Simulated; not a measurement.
# LiSi7O15: results and run times by method

The system is a supercell of composition LiSi7O15 with a charge of +1 per cell. A run at the HSE06 level (23 atoms, 1×1×1 shifted k mesh) took 42 s, on 8 threads of an Intel Xeon at 2.7 GHz, building on an earlier run. Every run below took under a minute.

Cell: 23 atoms, edges of 8.726, 8.726 and 7.186 Å, angles of 65.7°, 65.7° and 48.6°, 15.93 Å³ per atom. Single points with forces, run with an electronic-structure code. Settings: a 1×1×1 shifted k mesh; no spin polarisation. Hardware for each run: 8 threads of an Intel Xeon at 2.7 GHz.

| Method | Basis | Gap (eV) | Largest force (eV/Å) | Wall time | Notes |
| --- | --- | --- | --- | --- | --- |
| PBE | PAW (an earlier set), 550 eV | 0.05 | 0.017 | 5.7 s |  |
| r²SCAN | PAW (an earlier set), 500 eV | 0.09 | 0.687 | 7.2 s |  |
| HSE06 | PAW (an earlier set), 420 eV | 0.55 | 0.810 | 42 s | started from an earlier run; also populations and analysis of states |

No ratio to PBE is drawn for r²SCAN or HSE06, since the runs differ in settings. At one k point in this cell, the results of HSE06 may be off.

The HSE06 run was launched with `dft run input.yaml --threads 8 --pin off --max-ram 19783MiB --backend cpu --events-out ev --progress --plain --runs-dir out`.

Times are wall-clock times, each measured once on a shared host, where other jobs can slow it. The times of the program are those of a development build of December 2026. Gaps lie between the cell's highest filled and lowest empty level on the k mesh. The 1×1×1 mesh is coarse, and a denser one would cost more. The results hold for the settings shown, and need not be converged.
